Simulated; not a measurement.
C6H12O at 2 levels of theory: results, times and hardware

C6H12O (SMILES CCCC1OC1C) has 19 atoms, and is taken here as neutral and with spin multiplicity 1. A run at the r²SCAN-D4/def2-SVP level (158 basis functions) needed 1.1 s, on 4 threads of an Intel Xeon 6975P-C (Granite Rapids). Every run below took under ten seconds.

Neighbour distances: C–O 1.40 Å, C–C 1.47 to 1.53 Å, C–H 1.09 Å. Single points, computed with an electronic-structure code. Each run used 4 threads of an Intel Xeon 6975P-C (Granite Rapids).

Method     Basis                     Energy (hartree)  Wall time  Notes
r²SCAN-D4  def2-SVP (158 functions)  −310.63773        1.1 s      no search from other starts
HF         STO-3G (47 functions)     −305.25790        0.16 s

No ratio is drawn from the two times, since the runs differ in settings.

The r²SCAN-D4/def2-SVP run was launched with:
    dft run input.yaml --threads 4 --pin off --max-ram 8700MiB --events-out events.jsonl --progress --plain --runs-dir runs

Times are wall-clock times, each measured once on a host shared with other jobs, which makes it rough. The program was a development build of December 2026, and later builds may differ in speed. Unless noted, its times include a search for a lower state from other starts. Results belong to these settings; their convergence is not shown here.
